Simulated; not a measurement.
# What r²SCAN and ωB97 cost for SnNH3F2

SnNH3F2 (SMILES [NH2][SnH]([F])[F]) has 7 atoms, and is taken here as neutral and with spin multiplicity 3, which need not be its ground state. A run at the ωB97/x2c-TZVPall level (171 basis functions) took 35 s, on 1 thread of an AMD EPYC 7R43 (Zen 3). Every run below took under a minute.

Neighbour distances: Sn–F 1.91 Å, Sn–N 1.99 Å, Sn–H 1.70 Å, N–H 1.01 Å. Single point with forces, run with an electronic-structure code. Settings: x2c-TZVPall (171 functions); unrestricted. ωB97 took 35 s on 1 thread of an AMD EPYC 7R43 (Zen 3). Result: energy −6433.61863 hartree, dipole 5.84 D.

Another geometry was used too. Neighbour distances: Sn–F 1.94 Å, Sn–N 2.00 Å, Sn–H 1.66 Å, N–H 1.02 Å. Single point, computed with an electronic-structure code. Settings: def2-SVP (83 functions); unrestricted; no search from other starts; core potential. r²SCAN-D4 took 3.0 s on 2 threads of an Arm Neoverse V1. Result: energy −470.15597 hartree.

The ωB97/x2c-TZVPall run was launched with `dft run molecule.yaml --threads 1 --pin off --max-ram 2610MiB --events-out events.jsonl --progress --plain --runs-dir runs`.

Each time is the wall time of a single run on a host shared with other jobs, which makes it rough. The program was a development build of December 2026, and later builds may differ in speed. Unless noted, its times include a search for a lower state from other starts. Results belong to these settings; their convergence is not shown here.
